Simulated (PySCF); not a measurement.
What r²SCAN and PBE0 cost for C5H8F2O2

C5H8F2O2 (SMILES CC1(F)OCC(F)CO1) has 17 atoms, and is taken here as neutral and with spin multiplicity 1. A run at the PBE0/def2-SVPD level (256 basis functions) needed 63 s in PySCF, on 1 thread of an AMD EPYC. Every run below took under five minutes.

Neighbour distances: C–F 1.37 to 1.38 Å, C–O 1.38 to 1.41 Å, C–C 1.50 to 1.52 Å, C–H 1.10 Å. Single points, computed with PySCF 2.14.0 (with in-house routines). Settings: density fitting. Each run used 1 thread of an AMD EPYC.

Method  Basis                      Energy (hartree)  HOMO–LUMO gap (eV)  Dipole (D)  Wall time  Notes
r²SCAN  6-311G** (210 functions)   −545.36292        7.81                0.97        79 s
PBE0    def2-SVPD (256 functions)  −544.54471        8.98                1.21        63 s       continuum solvent, chloroform

No ratio is drawn from the two times, since the runs differ in settings.

Times are wall-clock times, each measured once on a host shared with other jobs, which makes it rough. Results belong to these settings; their convergence is not shown here.
